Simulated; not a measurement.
# How long does CCSD(T) take for C5H6ClNSi?

C5H6ClNSi (SMILES C#C[Si](Cl)(C=C)N=C) has 14 atoms, and is taken here as neutral and with spin multiplicity 1. A run at the CCSD(T)/def2-SVP level (150 basis functions) needed 33 s, on 4 threads of an Arm Neoverse V1. Every run below took under a minute.

Neighbour distances include: Si–Cl 2.08 Å, Si–N 1.75 Å, Si–C 1.84 to 1.85 Å, C–N 1.26 Å. Single points, run with an electronic-structure code. Each one ran with 4 threads of an Arm Neoverse V1.

| Method | Basis | Energy (hartree) | Correlation energy (hartree) | Wall time | Notes |
| --- | --- | --- | --- | --- | --- |
| MP2 | def2-TZVPP (354 functions) | −997.10120 | −1.27490 | 13 s | 16 frozen orbitals |
| CCSD(T) | def2-SVP (150 functions) | −996.40528 | −1.12652 | 33 s | 16 frozen orbitals |

No ratio is drawn from the two times, since the runs differ in settings.

Another geometry was used too. Neighbour distances include: Si–Cl 2.03 Å, Si–N 1.73 Å, Si–C 1.86 to 1.88 Å, C–N 1.25 Å. Single point, computed with an electronic-structure code. Settings: def2-SVP (150 functions); no search from other starts. r²SCAN-D4 took 2.1 s on 4 threads of an Arm Neoverse V1. Result: energy −997.92768 hartree.

The CCSD(T)/def2-SVP run was launched with `dft run input.yaml --threads 4 --pin off --max-ram 7830MiB --events-out events.jsonl --progress --plain --runs-dir runs`.

Times are wall-clock times, each measured once on a host shared with other jobs, which makes it rough. The times of the program are those of a development build of December 2026. Unless noted, its times include a search for a lower state from other starts. The results hold for the settings shown, and need not be converged.
